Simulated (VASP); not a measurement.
# The cost of calculations on LiMo

The system is a crystal of composition LiMo. A run at the r²SCAN level (2 atoms, 11×11×6 k mesh) needed 2.2 min in VASP, with 1 MPI rank on an Intel Xeon 6975P-C (Granite Rapids). Every run below took under five minutes.

Cell: 2 atoms, space group P-6m2, edges of 2.673, 2.673 and 5.005 Å, angles of 90°, 90° and 120°, 15.49 Å³ per atom. Single points with forces, stress and bands on a path, computed with VASP 6.6.1. Settings: plane waves to 520 eV with PAW (Li_sv, Mo_sv); an 11×11×6 k mesh; no spin polarisation. Hardware for each run: 1 MPI rank on an Intel Xeon 6975P-C (Granite Rapids).

| Method | Gap (eV) | Wall time |
| --- | --- | --- |
| PBE | none | 22 s |
| PBEsol | none | 22 s |
| SCAN | none | 2.9 min |
| r²SCAN | none | 2.2 min |

At the same numerical settings on the same kind of machine, SCAN took about 7.9 times as long as PBEsol. No ratio to PBEsol is drawn for r²SCAN, because of possibly different loads on the hosts.

The r²SCAN run was launched with `mpirun -np 1 vasp_std > vasp.out`.

Times are wall-clock times, each measured once on a host shared with other jobs, which makes it rough. The results hold for the settings shown, and need not be converged.
